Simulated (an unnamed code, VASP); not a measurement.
# AuZnBr3 at 2 levels of theory: results, times and hardware

The system is a crystal of composition AuZnBr3. A relaxation of cell and atoms at the r²SCAN+rVV10 level (10 atoms, 4×4×4 k mesh) finished in 94 s in the unnamed code, on 4 threads of an Arm Neoverse V2.

Starting cell: 10 atoms, space group I4/mcm, edges of 7.205 Å, angles of 119°, 119° and 91.8°, 26.85 Å³ per atom. Relaxation of cell and atoms, computed with the unnamed code. Settings: plane waves to 500 eV with PAW; a 4×4×4 k mesh; no spin polarisation. r²SCAN+rVV10 took 94 s on 4 threads of an Arm Neoverse V2. Result: relaxed volume 27.75 Å³/atom, no gap.

The cell is the same as at the start above. Single point with forces, stress and fields on a grid, computed with VASP 6.6.1. Settings: plane waves to 500 eV with PAW (Au, Br, Zn); a 4×4×4 k mesh; no spin polarisation; PBEsol, with 1 MPI rank on an AMD EPYC (Zen 5). Result: no gap, pressure 0.0 GPa.

The r²SCAN+rVV10 run was launched with `dft run input.yaml --threads 4 --pin off --max-ram 4608MiB --backend cpu --events-out ev --progress --plain --runs-dir out`.

Each time is the wall time of a single run on a shared host, where other jobs can slow it. The times of the unnamed code are those of a development build of December 2026. Results belong to these settings; their convergence is not shown here.
